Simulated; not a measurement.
# The cost of calculations on CH4NSi

CH4NSi has 7 atoms, and is taken here as neutral and with spin multiplicity 2. A run at the CCSD(T)/def2-TZVPP level (160 basis functions) needed 75 s, on 2 threads of an Arm Neoverse V2. Every run below took under five minutes.

Neighbour distances include: Si–C 1.93 Å, C–N 1.37 Å, Si–H 1.53 Å, N–H 1.02 Å. Single points, computed with an electronic-structure code. Settings: def2-TZVPP (160 functions); unrestricted. Hardware for each run: 2 threads of an Arm Neoverse V2.
- PBE-D4: 4.0 s; energy −384.40467 hartree
- r²SCAN-D4: 7.5 s; energy −384.58397 hartree
- B3LYP-D4: 4.1 s; energy −384.70005 hartree
- PBE0-D4: 4.6 s; energy −384.43404 hartree
- ωB97M-V: 13 s; energy −384.60083 hartree
- CCSD(T) (7 frozen orbitals): 75 s; energy −384.01942 hartree, correlation energy −0.51420 hartree

No ratio to PBE-D4 is drawn for the higher levels, because of different settings or searches for a lower state. ⟨S²⟩ of the unrestricted determinant reaches 1.07, against 0.75 for a pure spin state. The T1 diagnostic reaches 0.051, so coupled cluster is less dependable here than usual.

The CCSD(T) run was launched with `dft run in.yaml --threads 2 --pin off --events-out ev --progress --plain --max-ram 4352MiB`.

Each time is the wall time of a single run on a host shared with other jobs, which makes it rough. The program was a development build of December 2026, and later builds may differ in speed. Unless noted, its times include a search for a lower state from other starts. The results hold for the settings shown, and need not be converged.
